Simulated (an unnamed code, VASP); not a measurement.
# What r²SCAN cost for Ru14Cu

The system is a slab of composition Ru14Cu. A relaxation of the atoms at the r²SCAN level (15 atoms, 6×6×1 k mesh) took 56 s in the unnamed code, on 4 threads of an Intel Xeon 6975P-C (Granite Rapids).

Starting cell: 15 atoms, edges of 4.682, 4.682 and 20.541 Å, angles of 90°, 90° and 120°. Relaxation of the atoms, run with the unnamed code. Settings: plane waves to 500 eV with PAW (an earlier set); a 6×6×1 k mesh; no spin polarisation. r²SCAN took 56 s on 4 threads of an Intel Xeon 6975P-C (Granite Rapids). Result: no gap.

Another structure of this composition, at the start: 15 atoms, edges of 4.711, 4.711 and 20.594 Å, angles of 90°, 90° and 120°. Relaxation of the atoms, run with VASP 6.6.1. Settings: plane waves to 520 eV with PAW (Cu, Ru_pv); a 9×9×1 k mesh; no spin polarisation; PBE. Result: no gap.

The r²SCAN run was launched with `dft run input.yaml --threads 4 --pin off --max-ram 10240MiB --backend cpu --events-out ev --progress --plain --runs-dir out`.

Times are wall-clock times, each measured once on a host shared with other jobs, which makes it rough. The times of the unnamed code are those of a development build of December 2026. The results hold for the settings shown, and need not be converged.
